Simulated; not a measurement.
How long does r²SCAN take for CHBClLi?

CHBClLi has 5 atoms, and is taken here as neutral and with spin multiplicity 1. A run at the r²SCAN-D4/def2-SVP level (60 basis functions) finished in 2.1 s, on 1 thread of an Intel Xeon at 2.5 GHz (Skylake/Cascade Lake). Every run below took under ten seconds.

Neighbour distances include: C–Cl 2.16 Å, B–Cl 1.89 Å, Li–Cl 2.36 Å, B–C 1.40 Å. Single points, computed with an electronic-structure code. Each run used 1 thread of an Intel Xeon at 2.5 GHz (Skylake/Cascade Lake).

Method     Basis                    Energy (hartree)  Wall time  Notes
r²SCAN-D4  def2-SVP (60 functions)  −530.91504        2.1 s      no search from other starts
HF         STO-3G (25 functions)    −524.18601        0.29 s

No ratio is drawn from the two times, since the runs differ in settings.

The r²SCAN-D4/def2-SVP run was launched with:
    dft run input.yaml --threads 1 --pin off --max-ram 2610MiB --events-out events.jsonl --progress --plain --runs-dir runs

Times are wall-clock times, each measured once on a host shared with other jobs, which makes it rough. The times of the program are those of a development build of December 2026. Unless noted, its times include a search for a lower state from other starts. Results belong to these settings; their convergence is not shown here.
